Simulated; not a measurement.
# CH5BOSi: results and run times by method

CH5BOSi has 9 atoms, and is taken here as neutral and with spin multiplicity 1. A geometry optimisation at the PBE0-D4/def2-TZVP level (160 basis functions) needed 36 s, on 2 threads of an AMD EPYC 7R43 (Zen 3). Every run below took under a minute.

Neighbour distances at the start include: Si–O 1.77 Å, Si–C 2.08 Å, B–Si 2.00 Å, C–O 1.33 Å. Geometry optimisation, run with an electronic-structure code. Settings: def2-TZVP (160 functions). PBE0-D4 took 36 s on 2 threads of an AMD EPYC 7R43 (Zen 3). Result: energy −430.33882 hartree, dipole 3.22 D.

Neighbour distances at the start include: Si–O 1.68 Å, Si–C 2.01 Å, B–Si 2.13 Å, C–O 1.39 Å. Geometry optimisation, computed with an electronic-structure code. Settings: def2-SVP (85 functions). PBE-D4 took 24 s on 2 threads of an AMD EPYC 7R43 (Zen 3). Result: energy −430.03347 hartree, dipole 3.15 D.

The PBE0-D4/def2-TZVP run was launched with `dft run in.yaml --threads 2 --pin off --events-out ev --progress --plain --max-ram 4352MiB`.

Each time is the wall time of a single run on a shared host, where other jobs can slow it. The times of the program are those of a development build of December 2026. Unless noted, its times include a search for a lower state from other starts. Results belong to these settings; their convergence is not shown here.
